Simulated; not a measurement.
# Timings for C5H12Ge: HF and r²SCAN

C5H12Ge (SMILES [GeH3][CH2]CC1CC1) has 18 atoms, and is taken here as neutral and with spin multiplicity 1. A run at the r²SCAN-D4/def2-SVP level (162 basis functions) needed 2.0 s, on 4 threads of an Intel Xeon Platinum 8259CL (Cascade Lake). Every run below took under ten seconds.

Neighbour distances: Ge–C 1.97 Å, C–C 1.50 to 1.53 Å, Ge–H 1.49 to 1.50 Å, C–H 1.08 to 1.09 Å. Single points, run with an electronic-structure code. Each run used 4 threads of an Intel Xeon Platinum 8259CL (Cascade Lake).
- r²SCAN-D4 (def2-SVP, 162 functions; no search from other starts): 2.0 s; energy −2274.18155 hartree
- HF (STO-3G, 55 functions): 0.38 s; energy −2245.76904 hartree

No ratio is drawn from the two times, since the runs differ in settings.

The r²SCAN-D4/def2-SVP run was launched with `dft run input.yaml --threads 4 --pin off --max-ram 7830MiB --events-out events.jsonl --progress --plain --runs-dir runs`.

Each time is the wall time of a single run on a host shared with other jobs, which makes it rough. The program was a development build of December 2026, and later builds may differ in speed. Unless noted, its times include a search for a lower state from other starts. The results hold for the settings shown, and need not be converged.
